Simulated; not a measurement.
# MgAlNH3OF at 2 levels of theory: results, times and hardware

MgAlNH3OF has 8 atoms, and is taken here as neutral and with spin multiplicity 1. A run at the r²SCAN-D4/def2-SVP level (93 basis functions) finished in 4.5 s, on 1 thread of an Intel Xeon at 2.5 GHz (Skylake/Cascade Lake). Every run below took under ten seconds.

Neighbour distances include: Mg–Al 2.68 Å, Al–F 1.66 Å, Al–O 1.75 Å, Al–N 1.75 Å. Single points, computed with an electronic-structure code. Hardware for each run: 1 thread of an Intel Xeon at 2.5 GHz (Skylake/Cascade Lake).
- r²SCAN-D4 (def2-SVP, 93 functions; no search from other starts): 4.5 s; energy −673.83208 hartree
- HF (STO-3G, 36 functions): 0.65 s; energy −663.62507 hartree

No cost ratio is given, since the runs differ in settings.

The r²SCAN-D4/def2-SVP run was launched with `dft run input.yaml --threads 1 --pin off --max-ram 2610MiB --events-out events.jsonl --progress --plain --runs-dir runs`.

Times are wall-clock times, each measured once on a host shared with other jobs, which makes it rough. The program was a development build of December 2026, and later builds may differ in speed. Unless noted, its times include a search for a lower state from other starts. Results belong to these settings; their convergence is not shown here.
